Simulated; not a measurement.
# C6H5NO at 3 levels of theory: results, times and hardware

C6H5NO (SMILES C#Cc1cocc1N) has 13 atoms, and is taken here as neutral and with spin multiplicity 1. A run at the CCSD(T)/def2-SVP level (137 basis functions) took 2.0 min, on 2 threads of an AMD EPYC (Zen 3). Every run below took under five minutes.

Neighbour distances include: C–O 1.34 to 1.37 Å, C–N 1.38 Å, C–C 1.22 to 1.45 Å, N–H 1.01 to 1.02 Å. Single points, run with an electronic-structure code. Hardware for each run: 2 threads of an AMD EPYC (Zen 3).

| Method | Basis | Energy (hartree) | Correlation energy (hartree) | Wall time | Notes |
| --- | --- | --- | --- | --- | --- |
| MP2 | def2-TZVPP (318 functions) | −360.83257 | −1.36802 | 42 s | 8 frozen orbitals |
| CCSD(T) | def2-SVP (137 functions) | −360.25647 | −1.20053 | 2.0 min | 8 frozen orbitals |

No ratio is drawn from the two times, since the runs differ in settings.

Another geometry was used too. Neighbour distances include: C–O 1.34 to 1.36 Å, C–N 1.38 Å, C–C 1.20 to 1.44 Å, N–H 1.01 Å. Single point, run with an electronic-structure code. Settings: def2-SVP (137 functions); no search from other starts. r²SCAN-D4 took 7.2 s on 2 threads of an AMD EPYC (Zen 3). Result: energy −361.05605 hartree, HOMO–LUMO gap 3.98 eV.

The CCSD(T)/def2-SVP run was launched with `dft run input.yaml --threads 2 --pin off --max-ram 5220MiB --events-out events.jsonl --progress --plain --runs-dir runs`.

Times are wall-clock times, each measured once on a shared host, where other jobs can slow it. The times of the program are those of a development build of December 2026. Unless noted, its times include a search for a lower state from other starts. Results belong to these settings; their convergence is not shown here.
